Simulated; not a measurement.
# The cost of calculations on CH6FGeNSi

CH6FGeNSi (SMILES F[SiH]1C[NH][GeH2]1) has 11 atoms, and is taken here as neutral and with spin multiplicity 1. A run at the CCSD(T)/def2-TZVPP level (267 basis functions) needed 6.2 min, on 4 threads of an Arm Neoverse V1. Every run below took under ten minutes.

Neighbour distances include: Ge–Si 2.37 Å, Ge–N 1.87 Å, Si–F 1.60 Å, Si–C 1.89 Å. Single points, run with an electronic-structure code. Each run used 4 threads of an Arm Neoverse V1.

| Method | Basis | Energy (hartree) | Correlation energy (hartree) | HOMO–LUMO gap (eV) | Dipole (D) | Wall time | Notes |
| --- | --- | --- | --- | --- | --- | --- | --- |
| PBE-D4 | def2-TZVPP (267 functions) | −2562.27062 | – | 4.32 | 1.31 | 3.3 s | also forces |
| r²SCAN-D4 | def2-TZVPP (267 functions) | −2562.81614 | – | 4.89 | 1.28 | 6.5 s | also forces |
| B3LYP-D4 | def2-TZVPP (267 functions) | −2563.02941 | – | 6.03 | 1.24 | 6.5 s | also forces |
| PBE0-D4 | def2-TZVPP (267 functions) | −2562.36215 | – | 6.49 | – | 4.5 s |  |
| ωB97X-V | def2-TZVPP (267 functions) | −2562.64861 | – | 10.87 | – | 12 s |  |
| B2PLYP | def2-TZVPP (267 functions) | −2562.32160 | – | – | – | 8.0 s | 17 frozen orbitals |
| MP2 | def2-QZVPP (510 functions) | −2561.07208 | −1.32680 | – | – | 39 s | 17 frozen orbitals |
| CCSD(T) | def2-TZVPP (267 functions) | −2560.75898 | −1.07407 | – | – | 6.2 min | 17 frozen orbitals |

At the same numerical settings on the same kind of machine, r²SCAN-D4/def2-TZVPP took about 2.0 times as long as PBE-D4/def2-TZVPP, and B3LYP-D4/def2-TZVPP about 2.0 times. No ratio to PBE-D4/def2-TZVPP is drawn for the other higher levels, since the runs differ in settings.

The CCSD(T)/def2-TZVPP run was launched with `dft run in.yaml --threads 4 --pin off --events-out ev --progress --plain --max-ram 10444MiB`.

Each time is the wall time of a single run on a host shared with other jobs, which makes it rough. The times of the program are those of a development build of December 2026. Unless noted, its times include a search for a lower state from other starts. Results belong to these settings; their convergence is not shown here.
